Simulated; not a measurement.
What PBEsol and HSE06 cost for Li32Br33

The system is a supercell of composition Li32Br33 with a charge of −1 per cell. A run at the HSE06 level (65 atoms, 1×1×1 shifted k mesh) took 64 s, on 8 threads of an AMD EPYC 9R45 (Zen 5). Every run below took under five minutes.

Cell: 65 atoms, edges of 10.823 Å, angles of 90°, 19.50 Å³ per atom. Single point with forces, populations, fields on a grid and analysis of states, run with an electronic-structure code. Settings: plane waves to 420 eV with PAW; a 1×1×1 shifted k mesh; no spin polarisation; symmetry off. HSE06 took 64 s on 8 threads of an AMD EPYC 9R45 (Zen 5). Result: gap 5.44 eV, largest force 0.036 eV/Å.

Starting cell: 65 atoms, edges of 10.823 Å, angles of 90°, 19.50 Å³ per atom. Its atoms' positions may differ from those above. Relaxation of the atoms, computed with an electronic-structure code. Further output: populations. Settings: plane waves to 420 eV with PAW; a 1×1×1 shifted k mesh; no spin polarisation; symmetry off. PBEsol took 2.2 min on 8 threads of an Intel Xeon 6975P-C (Granite Rapids). Result: gap 4.39 eV.

The HSE06 run was launched with:
    dft run in.yaml --threads 8 --pin off --max-ram 13300MiB --runs-dir r --events-out ev --progress --plain

Times are wall-clock times, each measured once on a host shared with other jobs, which makes it rough. The times of the program are those of a development build of December 2026. Gaps lie between the cell's highest filled and lowest empty level on the k mesh. Results belong to these settings; their convergence is not shown here.
